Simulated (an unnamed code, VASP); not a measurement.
# How long does PBEsol0 take for MnRh?

The system is a crystal of composition MnRh. A run at the PBEsol0 level (2 atoms, 5×5×5 k mesh) finished in 93 s in the unnamed code, on one NVIDIA H100 GPU and 2 threads of an AMD EPYC 7R13 (Zen 3).

Cell: 2 atoms, space group F-43m, edges of 3.185 Å, angles of 60°, 11.42 Å³ per atom. Single points with forces and stress, run with the unnamed code. Settings: plane waves to 420 eV with PAW; spin-polarised.
- PBE (10×10×10 mesh): 5.5 s on 1 thread of an Intel Xeon at 2.3 GHz; no gap, pressure 176.4 GPa, net moment 0.00 μB
- PBEsol0 (5×5×5 mesh): 93 s on one NVIDIA H100 GPU and 2 threads of an AMD EPYC 7R13 (Zen 3); no gap, pressure 153.7 GPa, net moment 0.11 μB

No ratio is drawn from the two times, since the runs differ in hardware and settings.

The starting cell is the same as above. Relaxation of cell and atoms, computed with VASP 6.6.1. Further output: populations. Settings: plane waves to 600 eV with PAW (Mn_pv, Rh_pv); a 10×10×10 k mesh; spin-polarised. r²SCAN result: relaxed volume 17.37 Å³/atom, no gap.

The r²SCAN run was launched with `mpirun -np 1 vasp_std > vasp.out`.

Each time is the wall time of a single run on a host shared with other jobs, which makes it rough. Other jobs may have used the GPU too. The unnamed code was a development build of December 2026, and later builds may differ in speed. With spin, its times can include a search for a lower state. The 5×5×5 mesh is coarse, and a denser one would cost more. Some runs may not have reached the lowest state. The results hold for the settings shown, and need not be converged.
